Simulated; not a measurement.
# The cost of calculations on SiNH2S

SiNH2S has 5 atoms, and is taken here as neutral and with spin multiplicity 2. A run at the CCSD(T)/def2-TZVPP level (143 basis functions) took 41 s, on 2 threads of an Arm Neoverse V2. Every run below took under a minute.

Neighbour distances: Si–S 2.08 Å, N–S 1.58 Å, S–H 1.35 Å, N–H 1.02 Å. Single points, computed with an electronic-structure code. Settings: def2-TZVPP (143 functions); unrestricted. Each one ran with 2 threads of an Arm Neoverse V2.

| Method | Energy (hartree) | Correlation energy (hartree) | Wall time | Notes |
| --- | --- | --- | --- | --- |
| PBE-D4 | −743.18161 | – | 3.0 s |  |
| r²SCAN-D4 | −743.46842 | – | 7.0 s |  |
| B3LYP-D4 | −743.58881 | – | 3.8 s |  |
| PBE0-D4 | −743.22541 | – | 4.4 s |  |
| ωB97M-V | −743.47352 | – | 14 s |  |
| CCSD(T) | −742.50793 | −0.54051 | 41 s | 11 frozen orbitals |

No ratio to PBE-D4 is drawn for the higher levels, because of different settings or searches for a lower state. ⟨S²⟩ of the unrestricted determinant reaches 1.44, against 0.75 for a pure spin state. The T1 diagnostic reaches 0.066, so coupled cluster is less dependable here than usual.

The CCSD(T) run was launched with `dft run in.yaml --threads 2 --pin off --events-out ev --progress --plain --max-ram 4352MiB`.

Times are wall-clock times, each measured once on a shared host, where other jobs can slow it. The times of the program are those of a development build of December 2026. Unless noted, its times include a search for a lower state from other starts. Results belong to these settings; their convergence is not shown here.
